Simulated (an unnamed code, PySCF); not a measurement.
# What r²SCAN and CCSD(T) cost for C3H5FOS

C3H5FOS (SMILES CC(=S)OCF) has 11 atoms, and is taken here as neutral and with spin multiplicity 1. A run at the CCSD(T)/def2-SVP level (113 basis functions) finished in 17 s in the unnamed code, on 2 threads of an Arm Neoverse V1.

Neighbour distances include: C–S 1.64 Å, C–F 1.35 Å, C–O 1.34 to 1.42 Å, C–C 1.50 Å. Single points, computed with the unnamed code. Each run used 2 threads of an Arm Neoverse V1.

| Method | Basis | Energy (hartree) | Correlation energy (hartree) | Wall time | Notes |
| --- | --- | --- | --- | --- | --- |
| MP2 | def2-TZVPP (267 functions) | −689.61365 | −1.15116 | 8.1 s | 10 frozen orbitals |
| CCSD(T) | def2-SVP (113 functions) | −688.95482 | −0.97794 | 17 s | 10 frozen orbitals |

No cost ratio is given, since the runs differ in settings.

Another geometry was used too. Neighbour distances include: C–S 1.62 Å, C–F 1.36 Å, C–O 1.35 to 1.39 Å, C–C 1.49 Å. NMR calculation, computed with PySCF 2.14.0 (with in-house routines). Settings: pcSseg-1 (134 functions); density fitting; PBE0. Result: mean C shielding 64.5 ppm, mean H shielding 27.37 ppm, HOMO–LUMO gap 5.15 eV.

Another geometry was used too. Neighbour distances include: C–S 1.63 Å, C–F 1.35 Å, C–O 1.33 to 1.40 Å, C–C 1.49 Å. Single point, computed with the unnamed code. Settings: def2-SVP (113 functions); no search from other starts. r²SCAN-D4 took 2.8 s on 2 threads of an Arm Neoverse V1. Result: energy −690.05091 hartree.

The CCSD(T)/def2-SVP run was launched with `dft run input.yaml --threads 2 --pin off --max-ram 4350MiB --events-out events.jsonl --progress --plain --runs-dir runs`.

Each time is the wall time of a single run on a shared host, where other jobs can slow it. The unnamed code was a development build of December 2026, and later builds may differ in speed. Unless noted, its times include a search for a lower state from other starts. The results hold for the settings shown, and need not be converged.
